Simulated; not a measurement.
C2H7BZn at 2 levels of theory: results, times and hardware

C2H7BZn has 11 atoms, and is taken here as neutral and with spin multiplicity 1. A run at the r²SCAN-D4/def2-SVP level (108 basis functions) finished in 2.3 s, on 2 threads of an Arm Neoverse V1.

Neighbour distances include: Zn–C 2.03 Å, Zn–B 2.46 Å, B–C 1.52 to 1.59 Å, Zn–H 1.53 Å. Single points, computed with an electronic-structure code. Each run used 2 threads of an Arm Neoverse V1.

Method     Basis                     Energy (hartree)  Wall time  Notes
r²SCAN-D4  def2-SVP (108 functions)  −1884.23207       2.3 s      no search from other starts
HF         STO-3G (40 functions)     −1860.42156       2.3 s

No cost ratio is given, since the runs differ in settings.

The r²SCAN-D4/def2-SVP run was launched with:
    dft run input.yaml --threads 2 --pin off --max-ram 4350MiB --events-out events.jsonl --progress --plain --runs-dir runs

Each time is the wall time of a single run on a host shared with other jobs, which makes it rough. The program was a development build of December 2026, and later builds may differ in speed. Unless noted, its times include a search for a lower state from other starts. Results belong to these settings; their convergence is not shown here.
